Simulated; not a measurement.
C2H4AlN at 6 levels of theory: results, times and hardware

C2H4AlN (SMILES C=[C]1[NH][AlH]1) has 8 atoms, and is taken here as neutral and with spin multiplicity 1. A run at the CCSD(T)/def2-TZVPP level (191 basis functions) took 43 s, on 2 threads of an Intel Xeon Platinum 8259CL (Cascade Lake). Every run below took under a minute.

Neighbour distances include: Al–N 1.75 Å, Al–C 1.88 Å, C–N 1.43 Å, C–C 1.33 Å. Single points, run with an electronic-structure code. Settings: def2-TZVPP (191 functions). Each run used 2 threads of an Intel Xeon Platinum 8259CL (Cascade Lake).

Method     Energy (hartree)  Correlation energy (hartree)  HOMO–LUMO gap (eV)  Wall time  Notes
PBE-D4     −375.49551        –                             –                   3.3 s
r²SCAN-D4  −375.69114        –                             –                   5.5 s
B3LYP-D4   −375.83072        –                             –                   4.5 s
PBE0-D4    −375.52296        –                             4.54                4.4 s
ωB97M-V    −375.72257        –                             –                   11 s
CCSD(T)    −375.07443        −0.65539                      –                   43 s       8 frozen orbitals

At the same numerical settings on the same kind of machine, r²SCAN-D4 took about 1.7 times as long as PBE-D4, ωB97M-V about 3.3 times and CCSD(T) about 13 times.

The CCSD(T) run was launched with:
    dft run in.yaml --threads 2 --pin off --events-out ev --progress --plain --max-ram 4352MiB

Each time is the wall time of a single run on a shared host, where other jobs can slow it. The times of the program are those of a development build of December 2026. Unless noted, its times include a search for a lower state from other starts. The results hold for the settings shown, and need not be converged.
